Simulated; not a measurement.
GaSiNHCl at 2 levels of theory: results, times and hardware

GaSiNHCl has 5 atoms, and is taken here as neutral and with spin multiplicity 1. A run at the r²SCAN-D4/def2-SVP level (87 basis functions) took 5.7 s, on 1 thread of an AMD EPYC (Zen 3). Every run below took under ten seconds.

Neighbour distances include: Ga–Cl 2.62 Å, Ga–N 2.26 Å, Si–Cl 2.30 Å, Si–N 1.59 Å. Single points, computed with an electronic-structure code. Each run used 1 thread of an AMD EPYC (Zen 3).

Method     Basis                    Energy (hartree)  HOMO–LUMO gap (eV)  Wall time  Notes
r²SCAN-D4  def2-SVP (87 functions)  −2729.27959       3.38                5.7 s      no search from other starts
HF         STO-3G (42 functions)    −2695.27767       –                   5.4 s

No ratio is drawn from the two times, since the runs differ in settings.

The r²SCAN-D4/def2-SVP run was launched with:
    dft run input.yaml --threads 1 --pin off --max-ram 2610MiB --events-out events.jsonl --progress --plain --runs-dir runs

Each time is the wall time of a single run on a shared host, where other jobs can slow it. The program was a development build of December 2026, and later builds may differ in speed. Unless noted, its times include a search for a lower state from other starts. Results belong to these settings; their convergence is not shown here.
